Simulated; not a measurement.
# GaAlSiH3O: results and run times by method

GaAlSiH3O has 7 atoms, and is taken here as neutral and with spin multiplicity 2. A run at the r²SCAN-D4/def2-SVP level (97 basis functions) took 2.0 s, on 2 threads of an Intel Xeon 6975P-C (Granite Rapids). Every run below took under ten seconds.

Neighbour distances: Ga–O 1.85 Å, Al–Si 2.49 Å, Si–O 1.60 Å, Al–H 1.57 to 1.62 Å. Single points, run with an electronic-structure code. Settings: unrestricted. Hardware for each run: 2 threads of an Intel Xeon 6975P-C (Granite Rapids).

| Method | Basis | Energy (hartree) | Wall time | Notes |
| --- | --- | --- | --- | --- |
| r²SCAN-D4 | def2-SVP (97 functions) | −2533.21843 | 2.0 s | no search from other starts |
| HF | STO-3G (44 functions) | −2501.12078 | 4.8 s |  |

No ratio is drawn from the two times, since the runs differ in settings. ⟨S²⟩ of the unrestricted determinant reaches 1.76, against 0.75 for a pure spin state.

The r²SCAN-D4/def2-SVP run was launched with `dft run input.yaml --threads 2 --pin off --max-ram 4350MiB --events-out events.jsonl --progress --plain --runs-dir runs`.

Each time is the wall time of a single run on a shared host, where other jobs can slow it. The program was a development build of December 2026, and later builds may differ in speed. Unless noted, its times include a search for a lower state from other starts. The results hold for the settings shown, and need not be converged.
